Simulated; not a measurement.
# Timings for YN2H5O: BLYP, CCSD(T) and more

YN2H5O (SMILES [NH2][Y]([NH2])[OH]) has 9 atoms, and is taken here as neutral and with spin multiplicity 1. A run at the CCSD(T)/def2-TZVPP level (219 basis functions) took 97 s, on 4 threads of an Arm Neoverse V1. Every run below took under five minutes.

Neighbour distances: Y–O 2.03 Å, Y–N 2.16 Å, O–H 0.95 Å, N–H 1.01 Å. Single points, run with an electronic-structure code. Settings: core potential. Each run used 4 threads of an Arm Neoverse V1.

| Method | Basis | Energy (hartree) | Correlation energy (hartree) | HOMO–LUMO gap (eV) | Dipole (D) | Wall time | Notes |
| --- | --- | --- | --- | --- | --- | --- | --- |
| BLYP-D4 | def2-TZVPP (219 functions) | −226.21914 | – | 3.04 | – | 1.8 s |  |
| revPBE-D4 | def2-TZVPP (219 functions) | −226.27101 | – | 3.23 | – | 1.6 s |  |
| B97M-V | def2-TZVPP (219 functions) | −226.25296 | – | 3.55 | – | 7.5 s |  |
| r²SCAN-D4 | def2-TZVPP (219 functions) | −226.20436 | – | 3.87 | 0.12 | 3.5 s | also forces |
| CAM-B3LYP-D4 | def2-TZVPP (219 functions) | −226.18739 | – | 7.32 | – | 2.4 s |  |
| HSE06-D4 | def2-TZVPP (219 functions) | −226.05621 | – | 4.45 | – | 2.2 s |  |
| PBE0-D4 | def2-TZVPP (219 functions) | −226.06715 | – | 5.21 | – | 2.0 s |  |
| PBE-QIDH | def2-TZVPP (219 functions) | −225.98740 | – | – | – | 3.8 s | 3 frozen orbitals |
| MP2 | def2-QZVPP (402 functions) | −225.85032 | −1.05033 | – | – | 10 s | 3 frozen orbitals |
| RPA@PBE | def2-TZVPP (219 functions) | −226.19579 | −1.46020 | – | – | 4.3 s | 3 frozen orbitals |
| CCSD(T) | def2-TZVPP (219 functions) | −225.78762 | −1.00060 | – | – | 97 s | 3 frozen orbitals |

At the same numerical settings on the same kind of machine, PBE-QIDH/def2-TZVPP took about 2.1 times as long as BLYP-D4/def2-TZVPP, RPA@PBE/def2-TZVPP about 2.4 times and CCSD(T)/def2-TZVPP about 54 times. No ratio to BLYP-D4/def2-TZVPP is drawn for r²SCAN-D4/def2-TZVPP or MP2/def2-QZVPP, since the runs differ in settings.

The CCSD(T)/def2-TZVPP run was launched with `dft run in.yaml --threads 4 --pin off --events-out ev --progress --plain --max-ram 10444MiB`.

Each time is the wall time of a single run on a host shared with other jobs, which makes it rough. The times of the program are those of a development build of December 2026. Unless noted, its times include a search for a lower state from other starts. Results belong to these settings; their convergence is not shown here.
